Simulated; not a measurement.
# How long does HSE06 take for Si47C47N?

The system is a supercell of composition Si47C47N with a charge of −1 per cell. A run at the HSE06 level (95 atoms, 1×1×1 shifted k mesh) needed 41 s, on one NVIDIA H100 GPU and 4 threads of an AMD EPYC 7R13 (Zen 3), building on an earlier run. Every run below took under a minute.

Cell: 95 atoms, edges of 10.718, 10.718 and 10.129 Å, angles of 90°, 90° and 120°, 10.61 Å³ per atom. Single points with forces, computed with an electronic-structure code. Settings: spin-polarised; total moment held. Hardware for each run: one NVIDIA H100 GPU and 4 threads of an AMD EPYC 7R13 (Zen 3).

| Method | Basis | k mesh | Gap (eV) | Largest force (eV/Å) | Net moment (μB) | Wall time | Notes |
| --- | --- | --- | --- | --- | --- | --- | --- |
| PBE | PAW (an earlier set), 420 eV | 2×2×2 shifted | 0.84 | 0.053 | 2.00 | 17 s | started from an earlier run; also populations, field gradients and analysis of states |
| r²SCAN | PAW (an earlier set), 500 eV | 1×1×1 shifted | 1.12 | 0.186 | 2.00 | 4.5 s |  |
| HSE06 | PAW (an earlier set), 420 eV | 1×1×1 shifted | 1.51 | 0.239 | 2.00 | 41 s | started from an earlier run; also populations, field gradients and analysis of states |

No ratio to PBE is drawn for r²SCAN or HSE06, since the runs differ in settings. At one k point in this cell, the results of HSE06 may be off.

Times are wall-clock times, each measured once on a host shared with other jobs, which makes it rough. Other jobs may have used the GPU too. The program was a development build of December 2026, and later builds may differ in speed. With spin, its times can include a search for a lower state. Gaps lie between the cell's highest filled and lowest empty level on the k mesh. Results belong to these settings; their convergence is not shown here.
